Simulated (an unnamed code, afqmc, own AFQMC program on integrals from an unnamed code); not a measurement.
What PBE and CCSDT(Q) cost for NHO

NHO has 3 atoms, and is taken here as neutral and with spin multiplicity 1. A run at the CCSDT(Q)/cc-pVTZ level (74 basis functions) took 9.5 s in the unnamed code, on one NVIDIA H100 GPU and 2 threads of an AMD EPYC 7R13 (Zen 3).

Neighbour distances: N–O 1.31 Å, O–H 0.97 Å. Single points, run with the unnamed code.

Method    Basis                       Energy (hartree)  Correlation energy (hartree)  Wall time  Hardware                                            Notes
PBE       cc-pVTZ (74 functions)      −130.34083        –                             3.6 s      1 thread, AMD EPYC 7R13 (Zen 3)                     unrestricted
r²SCAN    cc-pVTZ (74 functions)      −130.41490        –                             8.0 s      1 thread, AMD EPYC 7R13 (Zen 3)                     unrestricted
HF        cc-pVTZ (74 functions)      −129.82441        –                             1.2 s      1 thread, AMD EPYC 7R13 (Zen 3)                     unrestricted
B3LYP     cc-pVTZ (74 functions)      −130.47880        –                             2.5 s      1 thread, AMD EPYC 7R13 (Zen 3)                     unrestricted
PBE0      cc-pVTZ (74 functions)      −130.33609        –                             2.5 s      1 thread, AMD EPYC 7R13 (Zen 3)                     unrestricted
ωB97M-V   cc-pVTZ (74 functions)      −130.43173        –                             8.5 s      1 thread, AMD EPYC 7R13 (Zen 3)                     unrestricted
B2PLYP    cc-pVTZ (74 functions)      −130.38641        –                             3.5 s      1 thread, AMD EPYC 7R13 (Zen 3)                     2 frozen orbitals; unrestricted
RPA@PBE   cc-pVTZ (74 functions)      −130.43008        −0.63676                      4.4 s      1 thread, AMD EPYC 7R13 (Zen 3)                     2 frozen orbitals; unrestricted
CCSD(T)   cc-pVTZ (74 functions)      −130.22934        −0.44881                      1.8 s      1 thread, AMD EPYC 7R13 (Zen 3)                     2 frozen orbitals
CCSD(T)   def2-QZVPP (144 functions)  −130.26996        −0.47746                      16 s       1 thread, Arm Neoverse V1                           2 frozen orbitals
CCSDT(Q)  cc-pVTZ (74 functions)      −130.23201        −0.45148                      9.5 s      1 × NVIDIA H100 + 2 threads, AMD EPYC 7R13 (Zen 3)  2 frozen orbitals
CCSDTQ    cc-pVDZ (33 functions)      −130.10281        −0.36106                      11 s       1 × NVIDIA H100 + 2 threads, AMD EPYC 7R13 (Zen 3)  2 frozen orbitals

No ratio to PBE/cc-pVTZ is drawn for the higher levels, because of different hardware or settings or searches for a lower state. ⟨S²⟩ of the unrestricted determinant reaches 0.98, against 0.00 for a pure spin state. CCSDT(Q)/cc-pVTZ lies 2.67 millihartree below CCSD(T)/cc-pVTZ.

Another geometry was used too. Neighbour distances: N–O 1.24 Å, O–H 1.00 Å. Single point, computed with afqmc (an in-house AFQMC program). Settings: cc-pVDZ (33 functions); 12 correlated electrons; integrals made beforehand. AFQMC/HF (phaseless, with the HF trial state; statistical error 2.49 millihartree) result: energy −130.10697 hartree.

The CCSDT(Q)/cc-pVTZ run was launched with:
    dft run in.yaml --threads 2 --pin off --events-out ev --progress --plain --max-ram 16896MiB --backend cuda --devices 0, --max-vram 18GiB

Each time is the wall time of a single run on a host shared with other jobs, which makes it rough. Other jobs may have used the GPU too. The times of the unnamed code are those of a development build of December 2026. Unless noted, its times include a search for a lower state from other starts. The results hold for the settings shown, and need not be converged.
